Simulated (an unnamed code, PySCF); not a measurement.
# C2H6BClSi: results and run times by method

C2H6BClSi (SMILES BC1C[SiH]1Cl) has 11 atoms, and is taken here as neutral and with spin multiplicity 1. A run at the CCSD(T)/def2-TZVPP level (261 basis functions) finished in 2.1 min in the unnamed code, on 4 threads of an Arm Neoverse V1.

Neighbour distances include: Si–Cl 2.03 Å, Si–C 1.82 to 1.89 Å, C–C 1.55 Å, B–C 1.50 Å. Single points, computed with the unnamed code. Each run used 4 threads of an Arm Neoverse V1.

| Method | Basis | Energy (hartree) | Correlation energy (hartree) | HOMO–LUMO gap (eV) | Dipole (D) | Wall time | Notes |
| --- | --- | --- | --- | --- | --- | --- | --- |
| PBE-D4 | def2-TZVPP (261 functions) | −853.94391 | – | 4.45 | 2.19 | 2.8 s | also forces |
| r²SCAN-D4 | def2-TZVPP (261 functions) | −854.30899 | – | 4.96 | 2.16 | 5.5 s | also forces |
| PBE0-D4 | def2-TZVPP (261 functions) | −854.02992 | – | 6.42 | – | 3.4 s |  |
| ωB97M-V | def2-TZVPP (261 functions) | −854.32876 | – | 10.34 | 2.14 | 13 s | also forces |
| ωB97X-V | def2-TZVPP (261 functions) | −854.28823 | – | 10.72 | – | 8.5 s |  |
| B2PLYP | def2-TZVPP (261 functions) | −854.07366 | – | – | – | 6.0 s | 13 frozen orbitals |
| MP2 | def2-QZVPP (491 functions) | −853.23801 | −0.80560 | – | – | 23 s | 13 frozen orbitals |
| CCSD(T) | def2-TZVPP (261 functions) | −853.24494 | −0.83910 | – | – | 2.1 min | 13 frozen orbitals |

With matching settings and hardware, r²SCAN-D4/def2-TZVPP took about 2.0 times as long as PBE-D4/def2-TZVPP, and ωB97M-V/def2-TZVPP about 4.5 times. No ratio to PBE-D4/def2-TZVPP is drawn for the other higher levels, since the runs differ in settings.

Neighbour distances include: Si–Cl 2.03 Å, Si–C 1.82 to 1.89 Å, C–C 1.55 Å, B–C 1.50 Å. Single points, run with PySCF 2.14.0. Each run used 1 thread of an Intel Xeon at 2.7 GHz.

| Method | Basis | Energy (hartree) | Correlation energy (hartree) | HOMO–LUMO gap (eV) | Dipole (D) | Notes |
| --- | --- | --- | --- | --- | --- | --- |
| r²SCAN | def2-TZVP (203 functions) | −854.30429 | – | 4.97 | 2.18 | also forces |
| HF | def2-SVP (108 functions) | −852.02831 | – | 12.56 | 2.14 | also forces |
| PBE0 | def2-SVP (108 functions) | −853.64432 | – | 6.56 | 2.22 | also forces |
| MP2 | pcseg-1 (108 functions) | −852.83402 | −0.58108 | – | – | 13 frozen orbitals; also forces |
| CCSD | 6-31+G* (110 functions) | −852.90515 | −0.60098 | – | – | 13 frozen orbitals |

No ratio to r²SCAN/def2-TZVP is drawn for PBE0/def2-SVP, MP2/pcseg-1 or CCSD/6-31+G*, since the runs differ in settings.

The CCSD(T)/def2-TZVPP run was launched with `dft run in.yaml --threads 4 --pin off --events-out ev --progress --plain --max-ram 10444MiB`.

Times are wall-clock times, each measured once on a host shared with other jobs, which makes it rough. The times of the unnamed code are those of a development build of December 2026. Unless noted, its times include a search for a lower state from other starts. The results hold for the settings shown, and need not be converged.
